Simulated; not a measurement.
# How long does r²SCAN take for C3H5FMg?

C3H5FMg (SMILES C=[C](C)[Mg][F]) has 10 atoms, and is taken here as neutral and with spin multiplicity 1. A run at the r²SCAN-D4/def2-SVP level (99 basis functions) needed 2.0 s, on 2 threads of an Arm Neoverse V1. Every run below took under ten seconds.

Neighbour distances: Mg–F 1.73 Å, Mg–C 2.06 Å, C–C 1.32 to 1.49 Å, C–H 1.08 to 1.09 Å. Single points, run with an electronic-structure code. Each one ran with 2 threads of an Arm Neoverse V1.
- r²SCAN-D4 (def2-SVP, 99 functions; no search from other starts): 2.0 s; energy −416.87738 hartree
- HF (STO-3G, 34 functions): 0.14 s; energy −410.24068 hartree

No cost ratio is given, since the runs differ in settings.

The r²SCAN-D4/def2-SVP run was launched with `dft run input.yaml --threads 2 --pin off --max-ram 4350MiB --events-out events.jsonl --progress --plain --runs-dir runs`.

Each time is the wall time of a single run on a host shared with other jobs, which makes it rough. The times of the program are those of a development build of December 2026. Unless noted, its times include a search for a lower state from other starts. The results hold for the settings shown, and need not be converged.
